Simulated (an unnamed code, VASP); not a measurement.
# How long does r²SCAN take for V?

The system is a crystal of composition V. A relaxation of cell and atoms at the r²SCAN level (3 atoms, 6×6×8 k mesh) took 2.4 min in the unnamed code, on 1 thread of a virtual AMD Turin (Zen 5).

Starting cell: 3 atoms, space group P6/mmm, edges of 4.429, 4.429 and 2.739 Å, angles of 90°, 90° and 120°, 15.51 Å³ per atom. Relaxation of cell and atoms, computed with the unnamed code. Further output: populations. Settings: plane waves to 500 eV with PAW; a 6×6×8 k mesh; spin-polarised. r²SCAN took 2.4 min on 1 thread of a virtual AMD Turin (Zen 5). Result: relaxed volume 13.46 Å³/atom, no gap.

Starting cell: 1 atom, space group P6/mmm, edges of 2.592, 2.592 and 2.422 Å, angles of 90°, 90° and 120°, 14.10 Å³ per atom. Relaxation of cell and atoms, run with VASP 6.6.1. Settings: plane waves to 600 eV with PAW (V_sv); a 24×24×22 k mesh; no spin polarisation; PBE. Result: relaxed volume 14.19 Å³/atom, no gap.

The r²SCAN run was launched with `dft run input.yaml --threads 1 --pin off --max-ram 2560MiB --backend cpu --events-out ev --progress --plain --runs-dir out`.

Each time is the wall time of a single run on a host shared with other jobs, which makes it rough. The unnamed code was a development build of December 2026, and later builds may differ in speed. With spin, its times can include a search for a lower state. Some runs may not have reached the lowest state. The results hold for the settings shown, and need not be converged.
